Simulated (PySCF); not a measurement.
# How long does PBE0 take for YbH4O2?

YbH4O2 has 7 atoms, and is taken here with a charge of +3 and with spin multiplicity 1. A run at the PBE0 level (81 basis functions) finished in 3.2 s in PySCF, on 2 threads of an Arm Neoverse V1, building on an earlier run. Every run below took under ten seconds.

Neighbour distances: Yb–O 2.17 Å, O–H 1.00 Å. Single points with forces, computed with PySCF 2.14.0. Settings: Yb lcecp-1-SVP with ECP59, O def2-SVP, H def2-SVP (81 functions); density fitting; 13 f electrons in the core, outside the multiplicity; started from an earlier run. Hardware for each run: 2 threads of an Arm Neoverse V1.

| Method | Energy (hartree) | HOMO–LUMO gap (eV) | Wall time |
| --- | --- | --- | --- |
| BLYP | −190.86837 | 5.07 | 3.8 s |
| revPBE | −190.91031 | 5.27 | 3.7 s |
| PBE0 | −190.75892 | 7.99 | 3.2 s |
| ωB97X | −190.89896 | 13.07 | 4.2 s |

No ratio to BLYP is drawn for PBE0 or ωB97X, because of a start from an earlier run.

The PBE0 run was launched with `OMP_NUM_THREADS=2 python run.py`.

Times are wall-clock times, each measured once on a shared host, where other jobs can slow it. The results hold for the settings shown, and need not be converged.
